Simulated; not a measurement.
What HF and r²SCAN cost for CH2AlClF

CH2AlClF (SMILES F.[CH][Al][Cl]) has 6 atoms, and is taken here as neutral and with spin multiplicity 2. A run at the r²SCAN-D4/def2-SVP level (74 basis functions) finished in 5.1 s, on 1 thread of an Intel Xeon Platinum 8259CL (Cascade Lake). Every run below took under ten seconds.

Neighbour distances: Al–Cl 2.08 Å, Al–C 1.87 Å, F–H 0.95 Å, C–H 1.11 Å. No bond of normal length joins CHAlCl and HF, which come within 2.30 Å. Single points, run with an electronic-structure code. Settings: unrestricted. Hardware for each run: 1 thread of an Intel Xeon Platinum 8259CL (Cascade Lake).

Method     Basis                    Energy (hartree)  Wall time  Notes
r²SCAN-D4  def2-SVP (74 functions)  −841.24236        5.1 s      no search from other starts
HF         STO-3G (30 functions)    −830.07011        1.1 s

No ratio is drawn from the two times, since the runs differ in settings. ⟨S²⟩ of the unrestricted determinant reaches 1.35, against 0.75 for a pure spin state.

The r²SCAN-D4/def2-SVP run was launched with:
    dft run input.yaml --threads 1 --pin off --max-ram 2610MiB --events-out events.jsonl --progress --plain --runs-dir runs

Each time is the wall time of a single run on a host shared with other jobs, which makes it rough. The times of the program are those of a development build of December 2026. Unless noted, its times include a search for a lower state from other starts. Results belong to these settings; their convergence is not shown here.
